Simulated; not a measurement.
# C3H11NPSi: results and run times by method

C3H11NPSi (SMILES [NH3+][SiH](P)C1CC1) has 17 atoms, and is taken here with a charge of +1 and with spin multiplicity 1. A run at the CCSD(T)/def2-SVP level (147 basis functions) needed 25 s, on 4 threads of an Arm Neoverse V1. Every run below took under a minute.

Neighbour distances include: Si–P 2.26 Å, Si–N 1.96 Å, Si–C 1.84 Å, C–C 1.49 to 1.53 Å. Single points, computed with an electronic-structure code. Each run used 4 threads of an Arm Neoverse V1.

| Method | Basis | Energy (hartree) | Correlation energy (hartree) | Wall time | Notes |
| --- | --- | --- | --- | --- | --- |
| MP2 | def2-TZVPP (362 functions) | −805.00587 | −0.99815 | 9.9 s | 14 frozen orbitals |
| CCSD(T) | def2-SVP (147 functions) | −804.50921 | −0.91614 | 25 s | 14 frozen orbitals |

No cost ratio is given, since the runs differ in settings.

Another geometry was used too. Neighbour distances include: Si–P 2.23 Å, Si–N 1.98 Å, Si–C 1.87 Å, C–C 1.49 to 1.51 Å. Single point, run with an electronic-structure code. Settings: def2-SVP (147 functions); no search from other starts. r²SCAN-D4 took 2.1 s on 4 threads of an Arm Neoverse V1. Result: energy −805.81879 hartree.

The CCSD(T)/def2-SVP run was launched with `dft run input.yaml --threads 4 --pin off --max-ram 7830MiB --events-out events.jsonl --progress --plain --runs-dir runs`.

Each time is the wall time of a single run on a shared host, where other jobs can slow it. The times of the program are those of a development build of December 2026. Unless noted, its times include a search for a lower state from other starts. Results belong to these settings; their convergence is not shown here.
